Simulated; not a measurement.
# The cost of calculations on InAlSiH3O

InAlSiH3O (SMILES O.[Al][Si][In].[H]) has 7 atoms, and is taken here as neutral and with spin multiplicity 2. A run at the r²SCAN-D4/def2-SVP level (91 basis functions) finished in 11 s, on 2 threads of an Arm Neoverse V2.

Neighbour distances: In–Si 2.82 Å, Al–Si 2.42 Å, O–H 0.96 to 0.97 Å. No bond of normal length joins InAlSi, H2O and H, which come within 1.73 Å. Single points, run with an electronic-structure code. Settings: unrestricted. Each one ran with 2 threads of an Arm Neoverse V2.

| Method | Basis | Energy (hartree) | Wall time | Notes |
| --- | --- | --- | --- | --- |
| r²SCAN-D4 | def2-SVP (91 functions) | −798.72563 | 11 s | no search from other starts; core potential |
| HF | STO-3G (53 functions) | −6282.76745 | 6.3 s |  |

No ratio is drawn from the two times, since the runs differ in settings. ⟨S²⟩ of the unrestricted determinant reaches 1.28, against 0.75 for a pure spin state.

The r²SCAN-D4/def2-SVP run was launched with `dft run input.yaml --threads 2 --pin off --max-ram 4350MiB --events-out events.jsonl --progress --plain --runs-dir runs`.

Times are wall-clock times, each measured once on a host shared with other jobs, which makes it rough. The program was a development build of December 2026, and later builds may differ in speed. Unless noted, its times include a search for a lower state from other starts. The results hold for the settings shown, and need not be converged.
